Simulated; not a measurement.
CH3FNO: results and run times by method

CH3FNO (SMILES N=C([OH2+])F) has 7 atoms, and is taken here with a charge of +1 and with spin multiplicity 1. A run at the CCSD(T)/def2-TZVP level (142 basis functions) finished in 38 s, on 1 thread of an Arm Neoverse V1. Every run below took under a minute.

Neighbour distances include: C–F 1.26 Å, C–O 1.69 Å, C–N 1.18 Å, O–H 0.98 Å. Single points, computed with an electronic-structure code. Each run used 1 thread of an Arm Neoverse V1.

Method     Basis                    Energy (hartree)  Wall time  Notes
r²SCAN-D4  def2-SVP (71 functions)  −269.03462        1.5 s      no search from other starts
HF         STO-3G (23 functions)    −264.46701        0.12 s

No ratio is drawn from the two times, since the runs differ in settings.

Another geometry was used too. Neighbour distances include: C–F 1.27 Å, C–O 1.63 Å, C–N 1.19 Å, O–H 0.98 Å. Single point, computed with an electronic-structure code. Settings: def2-TZVP (142 functions). CCSD(T) (4 frozen orbitals) took 38 s on 1 thread of an Arm Neoverse V1. Result: energy −269.01420 hartree, correlation energy −0.88071 hartree.

The CCSD(T)/def2-TZVP run was launched with:
    dft run input.yaml --threads 1 --pin off --max-ram 2610MiB --events-out events.jsonl --progress --plain --runs-dir runs

Each time is the wall time of a single run on a host shared with other jobs, which makes it rough. The program was a development build of December 2026, and later builds may differ in speed. Unless noted, its times include a search for a lower state from other starts. Results belong to these settings; their convergence is not shown here.
